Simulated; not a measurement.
# How long does CCSD(T) take for C2H7BClGa?

C2H7BClGa (SMILES B[CH]1[Cl+][GaH-]1[CH3]) has 12 atoms, and is taken here as neutral and with spin multiplicity 1. A run at the CCSD(T)/def2-SVP level (127 basis functions) finished in 35 s, on 2 threads of an Intel Xeon at 2.5 GHz (Skylake/Cascade Lake). Every run below took under a minute.

Neighbour distances include: Ga–Cl 2.64 Å, Ga–C 1.97 to 2.07 Å, C–Cl 1.86 Å, B–C 1.50 Å. Single points, run with an electronic-structure code. Hardware for each run: 2 threads of an Intel Xeon at 2.5 GHz (Skylake/Cascade Lake).

| Method | Basis | Energy (hartree) | Correlation energy (hartree) | Wall time | Notes |
| --- | --- | --- | --- | --- | --- |
| MP2 | def2-TZVPP (281 functions) | −2488.15155 | −0.88004 | 22 s | 17 frozen orbitals |
| CCSD(T) | def2-SVP (127 functions) | −2487.54679 | −0.79698 | 35 s | 17 frozen orbitals |

No cost ratio is given, since the runs differ in settings.

Another geometry was used too. Neighbour distances include: Ga–Cl 2.33 Å, Ga–C 2.02 to 2.08 Å, C–Cl 1.86 Å, B–C 1.50 Å. Single point, computed with an electronic-structure code. Settings: def2-SVP (127 functions); no search from other starts. r²SCAN-D4 took 4.5 s on 2 threads of an Intel Xeon at 2.5 GHz (Skylake/Cascade Lake). Result: energy −2489.72634 hartree, HOMO–LUMO gap 5.08 eV.

The CCSD(T)/def2-SVP run was launched with `dft run input.yaml --threads 2 --pin off --max-ram 5220MiB --events-out events.jsonl --progress --plain --runs-dir runs`.

Each time is the wall time of a single run on a shared host, where other jobs can slow it. The times of the program are those of a development build of December 2026. Unless noted, its times include a search for a lower state from other starts. Results belong to these settings; their convergence is not shown here.
